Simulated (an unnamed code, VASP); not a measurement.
# What PBE and HSE06 cost for AgAs

The system is a crystal of composition AgAs. A run at the HSE06 level (2 atoms, 4×4×4 k mesh) needed 3.4 min in VASP, with 1 MPI rank on an AMD EPYC (Zen 5).

Cell: 2 atoms, space group Pm-3m, edges of 3.278 Å, angles of 90°, 17.61 Å³ per atom. Single point with fields on a grid, run with VASP 6.6.1. Settings: plane waves to 400 eV with PAW (Ag, As); a 4×4×4 k mesh; no spin polarisation. HSE06 took 3.4 min with 1 MPI rank on an AMD EPYC (Zen 5). Result: no gap, pressure 4.6 GPa.

The time of HSE06 includes a first step with PBE, which took 4.2 s.

Starting cell: 2 atoms, space group Pm-3m, edges of 3.375 Å, angles of 90°, 19.22 Å³ per atom. Relaxation of cell and atoms, computed with the unnamed code. Settings: plane waves to 420 eV with PAW; a 6×6×6 k mesh; no spin polarisation; PBE. Result: relaxed volume 18.99 Å³/atom, no gap.

Each step of the HSE06 run was launched with `mpirun -np 1 vasp_std > vasp.out`.

Times are wall-clock times, each measured once on a shared host, where other jobs can slow it. The unnamed code was a development build of December 2026. The 4×4×4 mesh is coarse, and a denser one would cost more. Results belong to these settings; their convergence is not shown here.
